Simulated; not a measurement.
# How long does CCSD(T) take for CH3BOS?

CH3BOS (SMILES BSC=O) has 7 atoms, and is taken here as neutral and with spin multiplicity 1. A run at the CCSD(T)/def2-TZVPP level (177 basis functions) needed 36 s, on 2 threads of an Arm Neoverse V1.

Neighbour distances include: C–S 1.80 Å, B–S 1.77 Å, C–O 1.19 Å, C–H 1.11 Å. Single points, computed with an electronic-structure code. Each run used 2 threads of an Arm Neoverse V1.

| Method | Basis | Energy (hartree) | Correlation energy (hartree) | HOMO–LUMO gap (eV) | Dipole (D) | Wall time | Notes |
| --- | --- | --- | --- | --- | --- | --- | --- |
| LDA | def2-TZVPP (177 functions) | −535.68370 | – | 3.55 | – | 1.1 s |  |
| BLYP-D4 | def2-TZVPP (177 functions) | −538.21856 | – | 3.74 | – | 1.8 s |  |
| B97M-V | def2-TZVPP (177 functions) | −538.13139 | – | 4.41 | – | 8.5 s |  |
| r²SCAN-D4 | def2-TZVPP (177 functions) | −538.14019 | – | 4.22 | 1.94 | 4.5 s | also forces |
| HSE06-D4 | def2-TZVPP (177 functions) | −537.92785 | – | 5.34 | – | 2.6 s |  |
| LC-ωPBE | def2-TZVPP (177 functions) | −538.02686 | – | 11.06 | – | 2.3 s |  |
| PBE0-D4 | def2-TZVPP (177 functions) | −537.94275 | – | 6.12 | – | 2.4 s |  |
| PBE-QIDH | def2-TZVPP (177 functions) | −537.82833 | – | – | – | 4.3 s | 8 frozen orbitals |
| MP2 | def2-QZVPP (331 functions) | −537.49028 | −0.71193 | – | – | 14 s | 8 frozen orbitals |
| RPA@PBE | def2-TZVPP (177 functions) | −537.79772 | −1.08835 | – | – | 3.8 s | 8 frozen orbitals |
| CCSD(T) | def2-TZVPP (177 functions) | −537.48511 | −0.72430 | – | – | 36 s | 8 frozen orbitals |

On like hardware and at like settings, PBE-QIDH/def2-TZVPP took about 3.9 times as long as LDA/def2-TZVPP, RPA@PBE/def2-TZVPP about 3.4 times and CCSD(T)/def2-TZVPP about 33 times. No ratio to LDA/def2-TZVPP is drawn for r²SCAN-D4/def2-TZVPP or MP2/def2-QZVPP, since the runs differ in settings.

Neighbour distances at the start include: C–S 1.85 Å, B–S 1.78 Å, C–O 1.20 Å, C–H 1.13 Å. Geometry optimisations, computed with an electronic-structure code. Settings: def2-TZVP (148 functions).

| Method | Energy (hartree) | Dipole (D) | Wall time | Hardware |
| --- | --- | --- | --- | --- |
| r²SCAN-D4 | −538.13928 | 1.94 | 75 s | 1 thread, AMD EPYC 7R43 (Zen 3) |
| PBE0-D4 | −537.94195 | 2.02 | 28 s | 2 threads, Arm Neoverse V1 |

No ratio is drawn from the two times, since the runs differ in hardware and settings.

The CCSD(T)/def2-TZVPP run was launched with `dft run in.yaml --threads 2 --pin off --events-out ev --progress --plain --max-ram 4352MiB`.

Each time is the wall time of a single run on a shared host, where other jobs can slow it. The program was a development build of December 2026, and later builds may differ in speed. Unless noted, its times include a search for a lower state from other starts. The results hold for the settings shown, and need not be converged.
